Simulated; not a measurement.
TiSiH3OCl3: results and run times by method

TiSiH3OCl3 has 9 atoms, and is taken here as neutral and with spin multiplicity 3, which need not be its ground state. A run at the CCSD(T)/def2-SVP level (132 basis functions) needed 3.2 min, on 2 threads of an Arm Neoverse V1. Every run below took under five minutes.

Neighbour distances: Ti–Cl 2.21 to 2.40 Å, Ti–O 1.76 Å, Si–O 1.68 Å, Si–H 1.49 Å. Single points, computed with an electronic-structure code. Settings: unrestricted. Each run used 2 threads of an Arm Neoverse V1.

Method   Basis                       Energy (hartree)  Correlation energy (hartree)  Wall time  Notes
MP2      def2-TZVPP (305 functions)  −2594.06746       −1.28066                      2.6 min    26 frozen orbitals
CCSD(T)  def2-SVP (132 functions)    −2593.01152       −1.01310                      3.2 min    26 frozen orbitals

No ratio is drawn from the two times, since the runs differ in settings.

Another geometry was used too. Neighbour distances: Ti–Cl 2.17 Å, Ti–O 1.73 Å, Si–O 1.69 Å, Si–H 1.49 Å. Single point, computed with an electronic-structure code. Settings: def2-SVPD (186 functions); unrestricted. PBE0 took 4.8 min on 2 threads of an Arm Neoverse V1. Result: energy −2595.21521 hartree.

The CCSD(T)/def2-SVP run was launched with:
    dft run input.yaml --threads 2 --pin off --max-ram 6090MiB --events-out events.jsonl --progress --plain --runs-dir runs

Times are wall-clock times, each measured once on a host shared with other jobs, which makes it rough. The times of the program are those of a development build of December 2026. Unless noted, its times include a search for a lower state from other starts. The results hold for the settings shown, and need not be converged.
